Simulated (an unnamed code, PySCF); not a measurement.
Timings for C8H7B: r²SCAN, CCSD(T) and more

C8H7B (SMILES C#CC1=CC=CBC=C1) has 16 atoms, and is taken here as neutral and with spin multiplicity 1. A run at the CCSD(T)/def2-SVP level (161 basis functions) took 60 s in the unnamed code, on 4 threads of an Arm Neoverse V1.

Neighbour distances: C–C 1.21 to 1.44 Å, B–C 1.53 Å, C–H 1.07 to 1.10 Å, B–H 1.21 Å. Single points, run with the unnamed code. Each one ran with 4 threads of an Arm Neoverse V1.

Method   Basis                       Energy (hartree)  Correlation energy (hartree)  Wall time  Notes
MP2      def2-TZVPP (377 functions)  −333.05693        −1.33750                      16 s       9 frozen orbitals
CCSD(T)  def2-SVP (161 functions)    −332.57719        −1.21788                      60 s       9 frozen orbitals

No cost ratio is given, since the runs differ in settings.

Another geometry was used too. Neighbour distances: C–C 1.20 to 1.42 Å, B–C 1.46 to 1.59 Å, C–H 1.03 to 1.11 Å, B–H 1.16 Å. The geometry need not be a minimum. NMR calculation, run with PySCF 2.14.0 (with in-house routines). Settings: pcSseg-1 (188 functions); density fitting; PBE0. Result: mean C shielding 46.1 ppm, mean H shielding 24.30 ppm, HOMO–LUMO gap 4.46 eV.

Another geometry was used too. Neighbour distances: C–C 1.20 to 1.42 Å, B–C 1.52 to 1.53 Å, C–H 1.05 to 1.09 Å, B–H 1.18 Å. Single point, run with the unnamed code. Settings: def2-SVP (161 functions); no search from other starts. r²SCAN-D4 took 2.4 s on 4 threads of an Arm Neoverse V1. Result: energy −333.36027 hartree.

The CCSD(T)/def2-SVP run was launched with:
    dft run input.yaml --threads 4 --pin off --max-ram 7830MiB --events-out events.jsonl --progress --plain --runs-dir runs

Times are wall-clock times, each measured once on a host shared with other jobs, which makes it rough. The times of the unnamed code are those of a development build of December 2026. Unless noted, its times include a search for a lower state from other starts. The results hold for the settings shown, and need not be converged.
